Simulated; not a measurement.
# What PBE and CCSD(T) cost for K2SiO

K2SiO (SMILES O=[Si].[K][K]) has 4 atoms, and is taken here as neutral and with spin multiplicity 1. A run at the CCSD(T)/def2-SVPD level (101 basis functions) took 14 s, on 1 thread of an Intel Xeon at 2.7 GHz. Every run below took under a minute.

Neighbour distances: K–K 3.39 Å, Si–O 1.51 Å. No bond of normal length joins K2 and SiO, which come within 4.61 Å. Single points, run with an electronic-structure code. Settings: def2-SVPD (101 functions). Each run used 1 thread of an Intel Xeon at 2.7 GHz.

| Method | Energy (hartree) | Correlation energy (hartree) | Wall time | Notes |
| --- | --- | --- | --- | --- |
| PBE-D3(BJ) | −1563.60741 | – | 9.3 s |  |
| SVWN5 | −1559.12604 | – | 2.6 s |  |
| B97M-V | −1563.85753 | – | 14 s |  |
| r²SCAN | −1564.11531 | – | 14 s |  |
| HF | −1561.78883 | – | 2.4 s |  |
| B3LYP | −1564.30928 | – | 5.4 s |  |
| HSE06-D4 | −1563.68950 | – | 6.3 s |  |
| ωB97M-V | −1564.17600 | – | 24 s |  |
| B2PLYP | −1563.71276 | – | 11 s | 16 frozen orbitals |
| MP2 | −1562.18931 | −0.40048 | 5.1 s | 16 frozen orbitals |
| RPA@PBE | −1562.39471 | −0.63558 | 14 s | 16 frozen orbitals |
| CCSD(T) | −1562.22321 | −0.43438 | 14 s | 16 frozen orbitals |

On like hardware and at like settings, B2PLYP took about 2.1 times as long as B3LYP. No ratio to B3LYP is drawn for MP2, RPA@PBE or CCSD(T), because of different settings or searches for a lower state. MP2 gives 92 % of the correlation energy of CCSD(T).

The CCSD(T) run was launched with `dft run run.yaml --threads 1 --pin off --max-ram 2610MiB --events-out events.jsonl --progress --plain --runs-dir runs`.

Times are wall-clock times, each measured once on a host shared with other jobs, which makes it rough. The times of the program are those of a development build of December 2026. Unless noted, its times include a search for a lower state from other starts. Results belong to these settings; their convergence is not shown here.
